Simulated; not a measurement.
# What r²SCAN and CCSD(T) cost for C4H5NOS

C4H5NOS (SMILES COc1nccs1) has 12 atoms, and is taken here as neutral and with spin multiplicity 1. A run at the CCSD(T)/def2-SVP level (127 basis functions) took 45 s, on 2 threads of an Intel Xeon at 2.5 GHz (Skylake/Cascade Lake). Every run below took under a minute.

Neighbour distances include: C–S 1.75 to 1.76 Å, C–O 1.33 to 1.43 Å, C–N 1.30 to 1.38 Å, C–C 1.36 Å. Single points, computed with an electronic-structure code. Hardware for each run: 2 threads of an Intel Xeon at 2.5 GHz (Skylake/Cascade Lake).
- MP2 (def2-TZVPP, 298 functions; 11 frozen orbitals): 29 s; energy −682.56772 hartree, correlation energy −1.24717 hartree
- CCSD(T) (def2-SVP, 127 functions; 11 frozen orbitals): 45 s; energy −681.93872 hartree, correlation energy −1.08591 hartree

No ratio is drawn from the two times, since the runs differ in settings.

Another geometry was used too. Neighbour distances include: C–S 1.73 to 1.76 Å, C–O 1.32 to 1.42 Å, C–N 1.28 to 1.36 Å, C–C 1.35 Å. Single point, computed with an electronic-structure code. Settings: def2-SVP (127 functions); no search from other starts. r²SCAN-D4 took 5.1 s on 2 threads of an Intel Xeon at 2.5 GHz (Skylake/Cascade Lake). Result: energy −683.06432 hartree, HOMO–LUMO gap 4.70 eV.

The CCSD(T)/def2-SVP run was launched with `dft run input.yaml --threads 2 --pin off --max-ram 5220MiB --events-out events.jsonl --progress --plain --runs-dir runs`.

Times are wall-clock times, each measured once on a host shared with other jobs, which makes it rough. The times of the program are those of a development build of December 2026. Unless noted, its times include a search for a lower state from other starts. Results belong to these settings; their convergence is not shown here.
